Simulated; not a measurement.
What PBE and r²SCAN cost for Hf3O

The system is a crystal of composition Hf3O. A run at the r²SCAN level (8 atoms, 6×6×6 k mesh) needed 68 s, on 1 thread of an Arm Neoverse V2. Every run below took under five minutes.

Starting cell: 8 atoms, space group P6_322, edges of 5.500, 5.500 and 5.000 Å, angles of 90°, 90° and 120°, 16.37 Å³ per atom. Relaxation of cell and atoms, computed with an electronic-structure code. Settings: plane waves to 420 eV with PAW; a 4×4×3 k mesh; no spin polarisation. PBE took 72 s on 1 thread of an Arm Neoverse V2. Result: relaxed volume 17.40 Å³/atom, no gap.

Another cell: 8 atoms, space group P6_322, edges of 5.594, 5.594 and 5.137 Å, angles of 90°, 90° and 120°, 17.40 Å³ per atom. Single point with forces and stress, computed with an electronic-structure code. Settings: plane waves to 500 eV with PAW; a 6×6×6 k mesh; no spin polarisation. r²SCAN took 68 s on 1 thread of an Arm Neoverse V2. Result: no gap, pressure −2.6 GPa, largest force 0.106 eV/Å.

The r²SCAN run was launched with:
    dft run input.yaml --threads 1 --pin off --max-ram 2560MiB --backend cpu --events-out ev --progress --plain --runs-dir out

Each time is the wall time of a single run on a host shared with other jobs, which makes it rough. The program was a development build of December 2026, and later builds may differ in speed. The results hold for the settings shown, and need not be converged.
